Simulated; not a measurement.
# C24H10S10 at 3 levels of theory: results, times and hardware

C24H10S10 has 44 atoms, and is taken here with a charge of −1 and with spin multiplicity 2. A run at the PBE0-D4/def2-SVP level (566 basis functions) finished in 20 s, on one NVIDIA H100 GPU and 2 threads of an AMD EPYC 7R13 (Zen 3). Every run below took under a minute.

Neighbour distances: C–S 1.74 to 1.77 Å, C–C 1.39 to 1.44 Å, S–H 1.37 Å, C–H 1.10 Å. Single points, run with an electronic-structure code. Settings: def2-SVP (566 functions); unrestricted; no search from other starts; density fitting. Hardware for each run: one NVIDIA H100 GPU and 2 threads of an AMD EPYC 7R13 (Zen 3).
- LDA (started from an earlier run): 16 s; energy −4878.72154 hartree
- PBE-D4 (started from an earlier run): 19 s; energy −4897.94081 hartree
- PBE0-D4: 20 s; energy −4898.28330 hartree

No ratio to PBE-D4 is drawn for PBE0-D4, since the runs differ in settings.

The PBE0-D4 run was launched with `dft run in.yaml --threads 2 --pin off --events-out ev --progress --plain --max-ram 32768MiB --backend cuda --devices 0, --max-vram 18GiB`.

Each time is the wall time of a single run on a shared host, where other jobs can slow it. Other jobs may have used the GPU too. The program was a development build of December 2026, and later builds may differ in speed. Results belong to these settings; their convergence is not shown here.
